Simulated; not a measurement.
# C3H5Ga: results and run times by method

C3H5Ga has 9 atoms, and is taken here as neutral and with spin multiplicity 1. A run at the r²SCAN-D4/def2-SVP level (99 basis functions) took 1.9 s, on 2 threads of an Intel Xeon at 2.7 GHz. Every run below took under ten seconds.

Neighbour distances: Ga–C 2.03 to 2.41 Å, C–C 1.34 to 1.51 Å, Ga–H 1.63 Å, C–H 1.08 to 1.09 Å. Single points, run with an electronic-structure code. Hardware for each run: 2 threads of an Intel Xeon at 2.7 GHz.
- r²SCAN-D4 (def2-SVP, 99 functions; no search from other starts): 1.9 s; energy −2041.69463 hartree
- HF (STO-3G, 38 functions): 0.32 s; energy −2015.90424 hartree

No cost ratio is given, since the runs differ in settings.

The r²SCAN-D4/def2-SVP run was launched with `dft run input.yaml --threads 2 --pin off --max-ram 4350MiB --events-out events.jsonl --progress --plain --runs-dir runs`.

Each time is the wall time of a single run on a shared host, where other jobs can slow it. The times of the program are those of a development build of December 2026. Unless noted, its times include a search for a lower state from other starts. The results hold for the settings shown, and need not be converged.
